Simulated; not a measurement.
# C2H2BGa: results and run times by method

C2H2BGa (SMILES BC#[C][Ga]) has 6 atoms, and is taken here as neutral and with spin multiplicity 1. A run at the CCSD(T)/def2-TZVP level (153 basis functions) needed 29 s, on 2 threads of an Arm Neoverse V2. Every run below took under a minute.

Neighbour distances: Ga–C 2.04 Å, C–C 1.24 Å, B–C 1.50 Å, B–H 1.21 Å. Single points, computed with an electronic-structure code. Hardware for each run: 2 threads of an Arm Neoverse V2.
- PBE0 (def2-TZVPD, 183 functions; also forces): 4.8 s; energy −2026.68073 hartree, HOMO–LUMO gap 4.33 eV, dipole 1.34 D
- CCSD(T) (def2-TZVP, 153 functions; 12 frozen orbitals): 29 s; energy −2025.43583 hartree, correlation energy −0.63043 hartree

No ratio is drawn from the two times, since the runs differ in settings.

Another geometry was used too. Neighbour distances: Ga–C 2.10 Å, C–C 1.23 Å, B–C 1.49 Å, B–H 1.17 Å. Single point, run with an electronic-structure code. Settings: def2-SVP (84 functions); no search from other starts. r²SCAN-D4 took 1.3 s on 2 threads of an Arm Neoverse V2. Result: energy −2026.63084 hartree.

The CCSD(T)/def2-TZVP run was launched with `dft run input.yaml --threads 2 --pin off --max-ram 4350MiB --events-out events.jsonl --progress --plain --runs-dir runs`.

Times are wall-clock times, each measured once on a host shared with other jobs, which makes it rough. The program was a development build of December 2026, and later builds may differ in speed. Unless noted, its times include a search for a lower state from other starts. Results belong to these settings; their convergence is not shown here.
